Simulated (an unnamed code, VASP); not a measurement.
# Timings for NaSi12O24: PBE and r²SCANh

The system is a supercell of composition NaSi12O24 with a charge of +1 per cell. A run at the r²SCANh level (37 atoms, 1×1×1 k mesh) needed 31 min in VASP, with 1 MPI rank on an Intel Xeon Platinum 8259CL (Cascade Lake).

Starting cell: 37 atoms, edges of 7.454, 7.454 and 10.042 Å, angles of 70.3°, 70.3° and 71.4°, 13.00 Å³ per atom. Relaxation of the atoms, run with the unnamed code. Settings: plane waves to 420 eV with PAW (an earlier set); a 1×1×1 shifted k mesh; no spin polarisation; PBE. Result: gap 6.02 eV.

Cell: 37 atoms, edges of 7.454, 7.454 and 10.042 Å, angles of 70.3°, 70.3° and 71.4°, 13.00 Å³ per atom. Its atoms' positions may differ from those above. Single point with forces and stress, computed with VASP 6.6.1. Settings: plane waves to 580 eV with PAW (Na_pv, O, Si); a 1×1×1 k mesh; no spin polarisation. r²SCANh (PRECFOCK = Fast) took 31 min with 1 MPI rank on an Intel Xeon Platinum 8259CL (Cascade Lake). Result: largest force 0.435 eV/Å.

The time of r²SCANh includes a first step with PBE, which took 4.3 min.

Each step of the r²SCANh run was launched with `mpirun -np 1 vasp_gam > vasp.out`.

Times are wall-clock times, each measured once on a host shared with other jobs, which makes it rough. Gaps lie between the cell's highest filled and lowest empty level on the k mesh. The 1×1×1 mesh is coarse, and a denser one would cost more. Results belong to these settings; their convergence is not shown here.
